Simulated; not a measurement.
# What r²SCAN and CCSD(T) cost for C3H4ClNSSi

C3H4ClNSSi (SMILES [SiH3]c1nc(Cl)cs1) has 11 atoms, and is taken here as neutral and with spin multiplicity 1. A run at the CCSD(T)/def2-SVP level (130 basis functions) finished in 11 s, on 2 threads of an Intel Xeon 6975P-C (Granite Rapids).

Neighbour distances include: C–Cl 1.73 Å, C–S 1.72 to 1.77 Å, Si–C 1.89 Å, C–N 1.32 to 1.36 Å. Single points, run with an electronic-structure code. Hardware for each run: 2 threads of an Intel Xeon 6975P-C (Granite Rapids).

| Method | Basis | Energy (hartree) | Correlation energy (hartree) | Wall time | Notes |
| --- | --- | --- | --- | --- | --- |
| MP2 | def2-TZVPP (306 functions) | −1317.57300 | −1.16028 | 9.0 s | 19 frozen orbitals |
| CCSD(T) | def2-SVP (130 functions) | −1316.82585 | −1.00913 | 11 s | 19 frozen orbitals |

No ratio is drawn from the two times, since the runs differ in settings.

Another geometry was used too. Neighbour distances include: C–Cl 1.71 Å, C–S 1.71 to 1.76 Å, Si–C 1.88 Å, C–N 1.29 to 1.35 Å. Single point, run with an electronic-structure code. Settings: def2-SVP (130 functions); no search from other starts. r²SCAN-D4 took 2.0 s on 2 threads of an Intel Xeon 6975P-C (Granite Rapids). Result: energy −1318.68216 hartree, HOMO–LUMO gap 4.17 eV.

The CCSD(T)/def2-SVP run was launched with `dft run input.yaml --threads 2 --pin off --max-ram 5220MiB --events-out events.jsonl --progress --plain --runs-dir runs`.

Each time is the wall time of a single run on a shared host, where other jobs can slow it. The times of the program are those of a development build of December 2026. Unless noted, its times include a search for a lower state from other starts. The results hold for the settings shown, and need not be converged.
